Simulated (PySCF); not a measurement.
# How long does PBE0 take for C6H7O2?

C6H7O2 (SMILES C=CC1(C(=O)[O-])CC1) has 15 atoms, and is taken here with a charge of −1 and with spin multiplicity 1. An NMR calculation at the PBE0/pcSseg-1 level (171 basis functions) needed 20 s in PySCF, on 1 thread of an AMD EPYC 7B13 (Zen 3). Every run below took under a minute.

Neighbour distances: C–O 1.23 Å, C–C 1.33 to 1.61 Å, C–H 1.08 to 1.09 Å. NMR calculations with field gradients, run with PySCF 2.14.0 (with in-house routines). Settings: density fitting. Each run used 1 thread of an AMD EPYC 7B13 (Zen 3).

| Method | Basis | Mean C shielding (ppm) | Mean H shielding (ppm) | HOMO–LUMO gap (eV) | Wall time |
| --- | --- | --- | --- | --- | --- |
| PBE0 | pcSseg-1 (171 functions) | 105.0 | 29.20 | 5.73 | 20 s |
| X3LYP | IGLO-II (218 functions) | 102.5 | 29.79 | 5.40 | 19 s |

No cost ratio is given, since the runs differ in settings.

Each time is the wall time of a single run on a shared host, where other jobs can slow it. Results belong to these settings; their convergence is not shown here.
